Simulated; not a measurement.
The cost of calculations on CLiS

CLiS (SMILES [Li][C]=S) has 3 atoms, and is taken here as neutral and with spin multiplicity 2. A run at the CCSD(T)/def2-TZVPP level (92 basis functions) finished in 14 s, on 1 thread of an Intel Xeon Platinum 8375C (Ice Lake). Every run below took under a minute.

Neighbour distances: C–S 1.58 Å, Li–C 1.88 Å. Single points, run with an electronic-structure code. Settings: unrestricted. Each one ran with 1 thread of an Intel Xeon Platinum 8375C (Ice Lake).

Method   Basis                       Energy (hartree)  Correlation energy (hartree)  Dipole (D)  Wall time  Notes
PBE0     def2-TZVPD (100 functions)  −443.56598        –                             6.95        6.9 s      also forces
CCSD(T)  def2-TZVPP (92 functions)   −443.19760        −0.38331                      –           14 s       6 frozen orbitals

No cost ratio is given, since the runs differ in settings.

Another geometry was used too. Neighbour distances: C–S 1.58 Å, Li–C 1.89 Å. Single point, run with an electronic-structure code. Settings: def2-SVP (41 functions); unrestricted; no search from other starts. r²SCAN-D4 took 2.4 s on 1 thread of an Arm Neoverse V1. Result: energy −443.52505 hartree.

The CCSD(T)/def2-TZVPP run was launched with:
    dft run input.yaml --threads 1 --pin off --max-ram 2610MiB --events-out events.jsonl --progress --plain --runs-dir runs

Each time is the wall time of a single run on a shared host, where other jobs can slow it. The program was a development build of December 2026, and later builds may differ in speed. Unless noted, its times include a search for a lower state from other starts. The results hold for the settings shown, and need not be converged.
